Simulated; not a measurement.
# CH7NO2Si: results and run times by method

CH7NO2Si has 12 atoms, and is taken here as neutral and with spin multiplicity 1. A run at the CCSD(T)/def2-TZVPP level (264 basis functions) needed 23 s, on 8 threads of an Intel Xeon 6975P-C (Granite Rapids). Every run below took under a minute.

Neighbour distances include: Si–C 1.90 Å, C–O 1.33 Å, C–N 1.28 Å, Si–H 1.48 to 1.49 Å. No bond of normal length joins H2O and CH5NOSi, which come within 1.74 Å. The geometry need not be a minimum. Single points, computed with an electronic-structure code. Each one ran with 8 threads of an Intel Xeon 6975P-C (Granite Rapids).

| Method | Basis | Energy (hartree) | Correlation energy (hartree) | HOMO–LUMO gap (eV) | Wall time | Notes |
| --- | --- | --- | --- | --- | --- | --- |
| BLYP-D4 | def2-TZVPP (264 functions) | −537.08437 | – | – | 0.70 s |  |
| PBE-D4 | def2-TZVPP (264 functions) | −536.70968 | – | – | 0.75 s |  |
| B97M-V | def2-TZVPP (264 functions) | −536.99437 | – | – | 1.8 s |  |
| r²SCAN-D4 | def2-TZVPP (264 functions) | −536.97501 | – | – | 1.1 s |  |
| HF | STO-3G (36 functions) | −528.43908 | – | – | 0.10 s |  |
| B3LYP-D4 | def2-TZVPP (264 functions) | −537.17092 | – | – | 0.95 s |  |
| PBE0-D4 | def2-TZVPP (264 functions) | −536.73862 | – | 7.48 | 0.95 s |  |
| ωB97M-V | def2-TZVPP (264 functions) | −537.01518 | – | – | 2.0 s |  |
| PBE-QIDH | def2-TZVPP (264 functions) | −536.61178 | – | – | 1.8 s | 9 frozen orbitals |
| MP2 | def2-QZVPP (508 functions) | −536.25597 | −1.07239 | – | 7.0 s | 9 frozen orbitals |
| RPA@PBE | def2-TZVPP (264 functions) | −536.70182 | −1.60631 | – | 1.8 s | 9 frozen orbitals |
| CCSD(T) | def2-TZVPP (264 functions) | −536.23538 | −1.07235 | – | 23 s | 9 frozen orbitals |

On like hardware and at like settings, PBE-QIDH/def2-TZVPP took about as long as B97M-V/def2-TZVPP, RPA@PBE/def2-TZVPP about as long and CCSD(T)/def2-TZVPP about 13 times as long. No ratio to B97M-V/def2-TZVPP is drawn for B3LYP-D4/def2-TZVPP, PBE0-D4/def2-TZVPP or MP2/def2-QZVPP, because of different settings or a very short run.

The CCSD(T)/def2-TZVPP run was launched with `dft run in.yaml --threads 8 --pin off --events-out ev --progress --plain --max-ram 19148MiB`.

Times are wall-clock times, each measured once on a shared host, where other jobs can slow it. The program was a development build of December 2026, and later builds may differ in speed. Unless noted, its times include a search for a lower state from other starts. Results belong to these settings; their convergence is not shown here.
